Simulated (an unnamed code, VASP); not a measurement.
# What PBE and r²SCAN cost for Be4FeGe

The system is a crystal of composition Be4FeGe. A run at the r²SCAN level (6 atoms, 10×10×10 k mesh) took 14 s in the unnamed code, on 1 thread of an Arm Neoverse V2.

Cell: 6 atoms, space group F-43m, edges of 4.225 Å, angles of 60°, 8.89 Å³ per atom. Single points with forces and stress, computed with the unnamed code. Settings: a 10×10×10 k mesh; no spin polarisation. Each one ran with 1 thread of an Arm Neoverse V2.

| Method | Basis | Gap (eV) | Pressure (GPa) | Largest force (eV/Å) | Wall time | Notes |
| --- | --- | --- | --- | --- | --- | --- |
| PBE | PAW, 420 eV | none | 0.2 | 0.006 | 7.2 s | also populations and fields on a grid |
| PBEsol | PAW, 420 eV | none | −3.8 | 0.005 | 8.8 s | also populations and fields on a grid |
| r²SCAN | PAW, 500 eV | none | −3.2 | 0.001 | 14 s |  |

No ratio to PBE is drawn for r²SCAN, since the runs differ in settings.

The starting cell is the same as above. Relaxation of cell and atoms, computed with VASP 6.6.1. Settings: plane waves to 600 eV with PAW (Be, Fe, Ge_d); a 10×10×10 k mesh; no spin polarisation. r²SCAN result: relaxed volume 8.71 Å³/atom, no gap.

The r²SCAN (unnamed code) run was launched with `dft run input.yaml --threads 1 --pin off --max-ram 2560MiB --backend cpu --events-out ev --progress --plain --runs-dir out`.

Each time is the wall time of a single run on a host shared with other jobs, which makes it rough. The unnamed code was a development build of December 2026, and later builds may differ in speed. The results hold for the settings shown, and need not be converged.
